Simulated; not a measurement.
What PBEsol and HSE06 cost for Ba8BeZr8O24

The system is a supercell of composition Ba8BeZr8O24 with a charge of +2 per cell. A run at the HSE06 level (41 atoms, 1×1×1 shifted k mesh) took 1.8 min, on 7 threads of an Arm Neoverse V2.

Starting cell: 41 atoms, edges of 8.362 Å, angles of 90°, 14.26 Å³ per atom. Relaxation of the atoms, run with an electronic-structure code. Further output: populations. Settings: plane waves to 420 eV with PAW; a 1×1×1 shifted k mesh; no spin polarisation; symmetry off. PBEsol took 57 s on 7 threads of an Arm Neoverse V2. Result: gap 3.96 eV.

Cell: 41 atoms, edges of 8.362 Å, angles of 90°, 14.26 Å³ per atom. Its atoms' positions may differ from those above. Single point with forces, populations and analysis of states, computed with an electronic-structure code. Settings: plane waves to 420 eV with PAW; a 1×1×1 shifted k mesh; no spin polarisation; symmetry off. HSE06 took 1.8 min on 7 threads of an Arm Neoverse V2. Result: gap 5.57 eV, largest force 0.336 eV/Å.

The HSE06 run was launched with:
    dft run in.yaml --threads 7 --pin off --max-ram 13300MiB --runs-dir r --events-out ev --progress --plain

Times are wall-clock times, each measured once on a host shared with other jobs, which makes it rough. The times of the program are those of a development build of December 2026. Gaps lie between the cell's highest filled and lowest empty level on the k mesh. The 1×1×1 mesh is coarse, and a denser one would cost more. Results belong to these settings; their convergence is not shown here.
